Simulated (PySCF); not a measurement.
# Timings for C2H4BeCl2: CAM-B3LYP and PBE0

C2H4BeCl2 (SMILES C=C.[Cl][Be][Cl]) has 9 atoms, and is taken here as neutral and with spin multiplicity 1. An NMR calculation at the PBE0/pcSseg-2 level (235 basis functions) needed 26 s in PySCF, on 1 thread of an Arm Neoverse V2. Every run below took under a minute.

Neighbour distances: Be–Cl 1.87 Å, C–C 1.35 Å, C–H 1.09 Å. No bond of normal length joins BeCl2 and C2H4, which come within 2.25 Å. TDDFT calculation with polarisability, run with PySCF 2.14.0 (with in-house routines). Settings: def2-SVPD (138 functions); density fitting. CAM-B3LYP (6 singlets and 2 triplets) took 13 s on 1 thread of an Arm Neoverse V2. Result: lowest singlet excitation 5.60 eV, HOMO–LUMO gap 8.73 eV.

The geometry is the same as above. NMR calculation with field gradients, run with PySCF 2.14.0 (with in-house routines). Settings: pcSseg-2 (235 functions); density fitting. PBE0 took 26 s on 1 thread of an Arm Neoverse V2. Result: mean C shielding 29.7 ppm, mean H shielding 24.09 ppm, HOMO–LUMO gap 6.20 eV.

Times are wall-clock times, each measured once on a host shared with other jobs, which makes it rough. Results belong to these settings; their convergence is not shown here.
